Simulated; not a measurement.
# How long does CCSD(T) take for C3H11NPSi?

C3H11NPSi (SMILES [PH3+][SiH]1CCCN1) has 17 atoms, and is taken here with a charge of +1 and with spin multiplicity 1. A run at the CCSD(T)/def2-SVP level (147 basis functions) finished in 25 s, on 4 threads of an Arm Neoverse V1. Every run below took under a minute.

Neighbour distances include: Si–P 2.44 Å, Si–N 1.69 Å, Si–C 1.87 Å, C–N 1.48 Å. Single points, computed with an electronic-structure code. Hardware for each run: 4 threads of an Arm Neoverse V1.
- MP2 (def2-TZVPP, 362 functions; 14 frozen orbitals): 10 s; energy −805.01395 hartree, correlation energy −0.99114 hartree
- CCSD(T) (def2-SVP, 147 functions; 14 frozen orbitals): 25 s; energy −804.51499 hartree, correlation energy −0.91134 hartree

No cost ratio is given, since the runs differ in settings.

Another geometry was used too. Neighbour distances include: Si–P 2.44 Å, Si–N 1.69 Å, Si–C 1.90 Å, C–N 1.47 Å. Single point, computed with an electronic-structure code. Settings: def2-SVP (147 functions); no search from other starts. r²SCAN-D4 took 2.2 s on 4 threads of an Arm Neoverse V1. Result: energy −805.82531 hartree.

The CCSD(T)/def2-SVP run was launched with `dft run input.yaml --threads 4 --pin off --max-ram 7830MiB --events-out events.jsonl --progress --plain --runs-dir runs`.

Each time is the wall time of a single run on a host shared with other jobs, which makes it rough. The times of the program are those of a development build of December 2026. Unless noted, its times include a search for a lower state from other starts. Results belong to these settings; their convergence is not shown here.
